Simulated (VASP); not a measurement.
# Cu: results and run times by method

The system is a crystal of composition Cu. A relaxation of cell and atoms at the r²SCAN level (2 atoms, 8×8×8 k mesh) took 11 min in VASP, with 1 MPI rank on an Intel Xeon Platinum 8259CL (Cascade Lake).

Starting cell: 2 atoms, space group I4_1/amd, edges of 3.347 Å, angles of 97.4°, 97.4° and 137.8°, 11.75 Å³ per atom. Relaxations of cell and atoms, run with VASP 6.6.1. Settings: an 8×8×8 k mesh; no spin polarisation.

| Method | Basis | Relaxed volume (Å³/atom) | Gap (eV) | Wall time | Hardware |
| --- | --- | --- | --- | --- | --- |
| PBE | PAW (Cu), 600 eV | 13.26 | none | 69 s | 1 MPI rank, AMD EPYC 9R45 (Zen 5) |
| PBEsol | PAW (Cu_sv_GW), 700 eV | 12.06 | none | 2.9 min | 1 MPI rank, Intel Xeon 6975P-C (Granite Rapids) |
| r²SCAN | PAW (Cu), 600 eV | 12.62 | none | 11 min | 1 MPI rank, Intel Xeon Platinum 8259CL (Cascade Lake) |

No ratio to PBE is drawn for r²SCAN, since the runs differ in hardware and settings. The cell relaxes to 12.62 Å³ per atom with r²SCAN, against 13.26 with PBE. The time of r²SCAN includes a first step with PBE, which took 29 s.

Each step of the r²SCAN run was launched with `mpirun -np 1 vasp_std > vasp.out`.

Times are wall-clock times, each measured once on a host shared with other jobs, which makes it rough. Results belong to these settings; their convergence is not shown here.
